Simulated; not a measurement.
# How long does r²SCAN take for MnH?

The system is a crystal of composition MnH. A relaxation of cell and atoms at the r²SCAN level (4 atoms, 14×14×10 k mesh) took 6.0 min, on 1 thread of an Arm Neoverse V1. Every run below took under ten minutes.

Starting cell: 4 atoms, space group P4_2/mmc, edges of 2.873, 2.873 and 4.414 Å, angles of 90°, 9.11 Å³ per atom. Relaxation of cell and atoms, run with an electronic-structure code. Further output: populations. Settings: plane waves to 500 eV with PAW; a 14×14×10 k mesh; spin-polarised. r²SCAN took 6.0 min on 1 thread of an Arm Neoverse V1. Result: relaxed volume 8.67 Å³/atom, no gap, net moment 6.88 μB.

Starting cell: 4 atoms, space group P4_2/mmc, edges of 2.826, 2.826 and 4.421 Å, angles of 90°, 8.83 Å³ per atom. Relaxation of cell and atoms, run with an electronic-structure code. Further output: populations. Settings: plane waves to 420 eV with PAW; an 8×8×4 k mesh; spin-polarised. PBEsol took 23 s on 1 thread of an Arm Neoverse V2. Result: relaxed volume 7.65 Å³/atom, no gap, net moment 5.45 μB.

The r²SCAN run was launched with `dft run input.yaml --threads 1 --pin off --max-ram 2560MiB --backend cpu --events-out ev --progress --plain --runs-dir out`.

Times are wall-clock times, each measured once on a shared host, where other jobs can slow it. The times of the program are those of a development build of December 2026. With spin, its times can include a search for a lower state. Some runs may not have reached the lowest state. The results hold for the settings shown, and need not be converged.
